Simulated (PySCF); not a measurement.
# The cost of calculations on C5H9BF2O

C5H9BF2O (SMILES CCOC=CCB(F)F) has 18 atoms, and is taken here as neutral and with spin multiplicity 1. An NMR calculation at the PBE0/def2-SVP level (171 basis functions) needed 17 s in PySCF, on 1 thread of an Arm Neoverse V2. Every run below took under a minute.

Neighbour distances include: C–O 1.35 to 1.42 Å, B–F 1.32 Å, C–C 1.33 to 1.52 Å, B–C 1.58 Å. NMR calculations, computed with PySCF 2.14.0 (with in-house routines). Settings: density fitting. Hardware for each run: 1 thread of an Arm Neoverse V2.
- PBE (pcSseg-1, 198 functions): 32 s; mean C shielding 112.7 ppm, mean H shielding 28.73 ppm, HOMO–LUMO gap 4.52 eV
- PBE0 (def2-SVP, 171 functions): 17 s; mean C shielding 130.5 ppm, mean H shielding 29.14 ppm, HOMO–LUMO gap 6.80 eV

No ratio is drawn from the two times, since the runs differ in settings.

Times are wall-clock times, each measured once on a shared host, where other jobs can slow it. Results belong to these settings; their convergence is not shown here.
